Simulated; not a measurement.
# What HF and r²SCAN cost for C3H5Mg

C3H5Mg (SMILES C[C]1[CH][MgH]1) has 9 atoms, and is taken here as neutral and with spin multiplicity 2. A run at the r²SCAN-D4/def2-SVP level (85 basis functions) finished in 2.1 s, on 2 threads of an Arm Neoverse V2. Every run below took under ten seconds.

Neighbour distances: Mg–C 2.13 to 2.15 Å, C–C 1.30 to 1.50 Å, Mg–H 1.60 Å, C–H 1.09 Å. Single points, computed with an electronic-structure code. Settings: unrestricted. Each run used 2 threads of an Arm Neoverse V2.

| Method | Basis | Energy (hartree) | Wall time | Notes |
| --- | --- | --- | --- | --- |
| r²SCAN-D4 | def2-SVP (85 functions) | −317.03079 | 2.1 s | no search from other starts |
| HF | STO-3G (29 functions) | −312.09542 | 0.20 s |  |

No cost ratio is given, since the runs differ in settings. ⟨S²⟩ of the unrestricted determinant reaches 0.90, against 0.75 for a pure spin state.

The r²SCAN-D4/def2-SVP run was launched with `dft run input.yaml --threads 2 --pin off --max-ram 4350MiB --events-out events.jsonl --progress --plain --runs-dir runs`.

Times are wall-clock times, each measured once on a shared host, where other jobs can slow it. The program was a development build of December 2026, and later builds may differ in speed. Unless noted, its times include a search for a lower state from other starts. The results hold for the settings shown, and need not be converged.
